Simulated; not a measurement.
# The cost of calculations on Na3Sb

Na3Sb has 4 atoms, and is taken here as neutral and with spin multiplicity 5, which need not be its ground state. A run at the RPA@PBE/def2-TZVP level (146 basis functions) took 5.5 s, on 4 threads of an Arm Neoverse V2, building on an earlier run. Every run below took under a minute.

Neighbour distances: Na–Sb 3.42 to 3.49 Å, Na–Na 3.26 Å. Single points, computed with an electronic-structure code. Settings: unrestricted; no search from other starts. Each run used 4 threads of an Arm Neoverse V2.

| Method | Basis | Energy (hartree) | Correlation energy (hartree) | Wall time | Notes |
| --- | --- | --- | --- | --- | --- |
| PBE-D4 | def2-TZVP (146 functions) | −726.76173 | – | 3.1 s | core potential; started from an earlier run |
| revPBE-D4 | def2-TZVP (146 functions) | −727.04205 | – | 3.1 s | core potential; started from an earlier run |
| r²SCAN-D4 | def2-TZVP (146 functions) | −727.11359 | – | 7.5 s | core potential; started from an earlier run |
| HF | STO-3G (54 functions) | −6730.52146 | – | 0.40 s |  |
| BHLYP-D4 | def2-TZVP (146 functions) | −727.02148 | – | 6.0 s | core potential; started from an earlier run |
| PBE0-D4 | def2-TZVP (146 functions) | −726.81698 | – | 4.0 s | core potential; started from an earlier run |
| ωB97X-V | def2-TZVP (146 functions) | −726.96418 | – | 27 s | core potential; started from an earlier run |
| B2PLYP | def2-TZVP (146 functions) | −726.68657 | – | 5.5 s | 7 frozen orbitals; core potential; started from an earlier run |
| MP2 | def2-TZVP (146 functions) | −725.65982 | −0.81109 | 2.7 s | 7 frozen orbitals; core potential; started from an earlier run |
| RPA@PBE | def2-TZVP (146 functions) | −726.02497 | −1.20752 | 5.5 s | 7 frozen orbitals; core potential; started from an earlier run |

No ratio to PBE-D4/def2-TZVP is drawn for the higher levels, because of a start from an earlier run.

The RPA@PBE/def2-TZVP run was launched with `dft run in.yaml --threads 4 --pin off --events-out ev --progress --plain --max-ram 3916MiB`.

Times are wall-clock times, each measured once on a shared host, where other jobs can slow it. The program was a development build of December 2026, and later builds may differ in speed. The results hold for the settings shown, and need not be converged.
